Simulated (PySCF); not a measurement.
# C6H8F3NO at 3 levels of theory: results, times and hardware

C6H8F3NO (SMILES CC1(C)C(=O)NC1C(F)(F)F) has 19 atoms, and is taken here as neutral and with spin multiplicity 1. An NMR calculation at the B3LYP/pcSseg-1 level (227 basis functions) needed 1.7 min in PySCF, on 1 thread of an Intel Xeon at 2.3 GHz. Every run below took under five minutes.

Neighbour distances include: C–F 1.34 to 1.35 Å, C–O 1.19 Å, C–N 1.36 to 1.44 Å, C–C 1.52 to 1.56 Å. NMR calculations, run with PySCF 2.14.0 (with in-house routines). Settings: pcSseg-1 (227 functions); density fitting. Each one ran with 1 thread of an Intel Xeon at 2.3 GHz.
- PBE: 3.2 min; mean C shielding 103.0 ppm, mean H shielding 29.55 ppm, HOMO–LUMO gap 5.61 eV
- B3LYP: 1.7 min; mean C shielding 101.9 ppm, mean H shielding 29.73 ppm, HOMO–LUMO gap 7.77 eV
- PBE0: 97 s; mean C shielding 108.4 ppm, mean H shielding 29.61 ppm, HOMO–LUMO gap 8.29 eV

No ratio to PBE is drawn for B3LYP or PBE0, because of possibly different loads on the hosts. A busy host probably lengthened the runs of PBE, B3LYP and PBE0.

Each time is the wall time of a single run on a shared host, where other jobs can slow it. Results belong to these settings; their convergence is not shown here.
